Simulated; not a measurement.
# How long does CCSD(T) take for B2SiH4O?

B2SiH4O has 8 atoms, and is taken here as neutral and with spin multiplicity 1. A run at the CCSD(T)/def2-TZVPP level (191 basis functions) took 32 s, on 2 threads of an Intel Xeon Platinum 8488C (Sapphire Rapids). Every run below took under a minute.

Neighbour distances include: Si–O 1.66 Å, B–Si 2.05 Å, B–B 1.60 Å, O–H 0.96 Å. Single points, run with an electronic-structure code. Settings: def2-TZVPP (191 functions). Hardware for each run: 2 threads of an Intel Xeon Platinum 8488C (Sapphire Rapids).

| Method | Energy (hartree) | Correlation energy (hartree) | HOMO–LUMO gap (eV) | Wall time | Notes |
| --- | --- | --- | --- | --- | --- |
| PBE-D4 | −416.50084 | – | – | 1.4 s |  |
| r²SCAN-D4 | −416.71062 | – | – | 2.5 s |  |
| B3LYP-D4 | −416.85878 | – | – | 2.5 s |  |
| PBE0-D4 | −416.53690 | – | 3.86 | 1.9 s |  |
| ωB97M-V | −416.73957 | – | – | 5.5 s |  |
| CCSD(T) | −416.09270 | −0.60071 | – | 32 s | 8 frozen orbitals |

On like hardware and at like settings, r²SCAN-D4 took about 1.8 times as long as PBE-D4, ωB97M-V about 3.9 times and CCSD(T) about 23 times.

The CCSD(T) run was launched with `dft run in.yaml --threads 2 --pin off --events-out ev --progress --plain --max-ram 4352MiB`.

Times are wall-clock times, each measured once on a shared host, where other jobs can slow it. The times of the program are those of a development build of December 2026. Unless noted, its times include a search for a lower state from other starts. Results belong to these settings; their convergence is not shown here.
